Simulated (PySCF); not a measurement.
Timings for C8H5BrO: BP86 and PBE0

C8H5BrO (SMILES Brc1cccc2ccoc12) has 15 atoms, and is taken here as neutral and with spin multiplicity 1. An NMR calculation at the PBE0/pcSseg-1 level (219 basis functions) took 40 s in PySCF, on 1 thread of an Intel Xeon at 2.8 GHz. Every run below took under a minute.

Neighbour distances: C–Br 1.90 Å, C–O 1.35 Å, C–C 1.35 to 1.43 Å, C–H 1.07 to 1.08 Å. NMR calculation, computed with PySCF 2.14.0 (with in-house routines). Settings: pcSseg-1 (219 functions); density fitting. PBE0 took 40 s on 1 thread of an Intel Xeon at 2.8 GHz. Result: mean C shielding 52.9 ppm, mean H shielding 24.10 ppm, HOMO–LUMO gap 5.73 eV.

Another geometry was used too. Neighbour distances: C–Br 1.90 Å, C–O 1.35 to 1.36 Å, C–C 1.35 to 1.43 Å, C–H 1.08 Å. NMR calculation, run with PySCF 2.14.0 (with in-house routines). Settings: pcSseg-1 (219 functions); density fitting; continuum solvent, chloroform. BP86 took 33 s on 1 thread of an Intel Xeon at 2.8 GHz. Result: mean C shielding 49.3 ppm, mean H shielding 23.92 ppm, HOMO–LUMO gap 3.94 eV.

Times are wall-clock times, each measured once on a host shared with other jobs, which makes it rough. Results belong to these settings; their convergence is not shown here.
